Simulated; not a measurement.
# How long does CCSD(T) take for C2H6ClNSi?

C2H6ClNSi (SMILES CC=N[SiH2]Cl) has 11 atoms, and is taken here as neutral and with spin multiplicity 1. A run at the CCSD(T)/def2-TZVPP level (261 basis functions) took 2.1 min, on 4 threads of an Arm Neoverse V2.

Neighbour distances include: Si–Cl 2.08 Å, Si–N 1.70 Å, C–N 1.26 Å, C–C 1.49 Å. Single points, computed with an electronic-structure code. Each run used 4 threads of an Arm Neoverse V2.

| Method | Basis | Energy (hartree) | Correlation energy (hartree) | HOMO–LUMO gap (eV) | Dipole (D) | Wall time | Notes |
| --- | --- | --- | --- | --- | --- | --- | --- |
| PBE-D4 | def2-TZVPP (261 functions) | −883.89038 | – | 3.87 | 2.24 | 2.8 s | also forces |
| r²SCAN-D4 | def2-TZVPP (261 functions) | −884.26311 | – | 4.33 | 2.34 | 5.5 s | also forces |
| PBE0-D4 | def2-TZVPP (261 functions) | −883.96842 | – | 6.30 | – | 3.1 s |  |
| ωB97M-V | def2-TZVPP (261 functions) | −884.29103 | – | 10.80 | 2.32 | 10 s | also forces |
| ωB97X-V | def2-TZVPP (261 functions) | −884.24261 | – | 11.00 | – | 8.0 s |  |
| B2PLYP | def2-TZVPP (261 functions) | −884.03081 | – | – | – | 5.0 s | 13 frozen orbitals |
| MP2 | def2-QZVPP (491 functions) | −883.18288 | −0.90629 | – | – | 20 s | 13 frozen orbitals |
| CCSD(T) | def2-TZVPP (261 functions) | −883.18027 | −0.93193 | – | – | 2.1 min | 13 frozen orbitals |

With matching settings and hardware, r²SCAN-D4/def2-TZVPP took about 2.0 times as long as PBE-D4/def2-TZVPP, and ωB97M-V/def2-TZVPP about 3.6 times. No ratio to PBE-D4/def2-TZVPP is drawn for the other higher levels, since the runs differ in settings.

The CCSD(T)/def2-TZVPP run was launched with `dft run in.yaml --threads 4 --pin off --events-out ev --progress --plain --max-ram 10444MiB`.

Times are wall-clock times, each measured once on a shared host, where other jobs can slow it. The program was a development build of December 2026, and later builds may differ in speed. Unless noted, its times include a search for a lower state from other starts. Results belong to these settings; their convergence is not shown here.
